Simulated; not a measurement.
# How long does r²SCAN take for SiH3TeOCl?

SiH3TeOCl has 7 atoms, and is taken here as neutral and with spin multiplicity 1. A run at the r²SCAN-D4/def2-SVP level (91 basis functions) finished in 6.3 s, on 1 thread of an Intel Xeon at 2.5 GHz (Skylake/Cascade Lake). Every run below took under ten seconds.

Neighbour distances include: Te–Cl 2.95 Å, Si–Te 2.69 Å, Si–Cl 2.28 Å, Si–O 1.62 Å. Single points, computed with an electronic-structure code. Each run used 1 thread of an Intel Xeon at 2.5 GHz (Skylake/Cascade Lake).
- r²SCAN-D4 (def2-SVP, 91 functions; no search from other starts; core potential): 6.3 s; energy −1094.48827 hartree, HOMO–LUMO gap 3.64 eV
- HF (STO-3G, 53 functions): 3.3 s; energy −7362.89832 hartree

No cost ratio is given, since the runs differ in settings. A busy host probably lengthened the run of HF/STO-3G.

The r²SCAN-D4/def2-SVP run was launched with `dft run input.yaml --threads 1 --pin off --max-ram 2610MiB --events-out events.jsonl --progress --plain --runs-dir runs`.

Times are wall-clock times, each measured once on a shared host, where other jobs can slow it. The program was a development build of December 2026, and later builds may differ in speed. Unless noted, its times include a search for a lower state from other starts. Results belong to these settings; their convergence is not shown here.
